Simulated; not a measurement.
Cu3Al2: results and run times by method

Cu3Al2 has 5 atoms, and is taken here with a charge of +1 and with spin multiplicity 1. A run at the CCSD(T)/def2-TZVP level (209 basis functions) took 22 s, on 4 threads of an Arm Neoverse V1, building on an earlier run. Every run below took under a minute.

Neighbour distances: Cu–Cu 2.36 Å, Cu–Al 2.41 to 2.49 Å, Al–Al 2.58 Å. Single points, run with an electronic-structure code. Settings: no search from other starts. Each one ran with 4 threads of an Arm Neoverse V1.

Method     Basis                      Energy (hartree)  Correlation energy (hartree)  HOMO–LUMO gap (eV)  Wall time  Notes
PBE-D4     def2-TZVP (209 functions)  −5405.34695       –                             1.82                3.6 s      started from an earlier run
r²SCAN-D4  def2-TZVP (209 functions)  −5406.22827       –                             1.95                9.5 s      started from an earlier run
HF         STO-3G (72 functions)      −5338.90787       –                             6.06                3.4 s
HSE06-D4   def2-TZVP (209 functions)  −5405.32812       –                             2.41                10 s       started from an earlier run; also forces
LC-ωPBE    def2-TZVP (209 functions)  −5405.45008       –                             6.94                5.5 s      started from an earlier run
PBE0-D4    def2-TZVP (209 functions)  −5405.34741       –                             3.14                9.0 s      started from an earlier run
RPA@PBE    def2-TZVP (209 functions)  −5402.14106       −1.88669                      –                   8.0 s      37 frozen orbitals; started from an earlier run
CCSD(T)    def2-TZVP (209 functions)  −5401.80760       −1.38111                      –                   22 s       37 frozen orbitals; started from an earlier run

No ratio to PBE-D4/def2-TZVP is drawn for the higher levels, because of different settings or a start from an earlier run.

The CCSD(T)/def2-TZVP run was launched with:
    dft run in.yaml --threads 4 --pin off --events-out ev --progress --plain --max-ram 4787MiB

Each time is the wall time of a single run on a shared host, where other jobs can slow it. The times of the program are those of a development build of December 2026. The results hold for the settings shown, and need not be converged.
